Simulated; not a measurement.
# MgGeH3O at 6 levels of theory: results, times and hardware

MgGeH3O has 6 atoms, and is taken here with a charge of −1 and with spin multiplicity 1. A run at the CCSD(T)/def2-TZVPPD level (180 basis functions) needed 5.5 min, on 2 threads of an Arm Neoverse V2. Every run below took under ten minutes.

Neighbour distances: Mg–Ge 2.59 Å, Mg–H 1.79 Å, O–H 0.96 to 0.98 Å. No bond of normal length joins H2O and MgGeH, which come within 1.70 Å. Single points, run with an electronic-structure code. Settings: def2-TZVPPD (180 functions). Hardware for each run: 2 threads of an Arm Neoverse V2.
- PBE-D4: 11 s; energy −2353.60240 hartree
- r²SCAN-D4: 18 s; energy −2354.03572 hartree
- B3LYP-D4: 13 s; energy −2354.20078 hartree
- PBE0-D4: 14 s; energy −2353.66783 hartree, HOMO–LUMO gap 1.09 eV
- ωB97M-V: 42 s; energy −2353.95651 hartree
- CCSD(T) (11 frozen orbitals): 5.5 min; energy −2352.32979 hartree, correlation energy −0.75971 hartree

At the same numerical settings on the same kind of machine, r²SCAN-D4 took about 1.7 times as long as PBE-D4, ωB97M-V about 4.0 times and CCSD(T) about 31 times. The highest filled level lies above zero in at least one run, where the extra charge is then held only by the finite basis.

The CCSD(T) run was launched with `dft run in.yaml --threads 2 --pin off --events-out ev --progress --plain --max-ram 4352MiB`.

Each time is the wall time of a single run on a shared host, where other jobs can slow it. The times of the program are those of a development build of December 2026. Unless noted, its times include a search for a lower state from other starts. The results hold for the settings shown, and need not be converged.
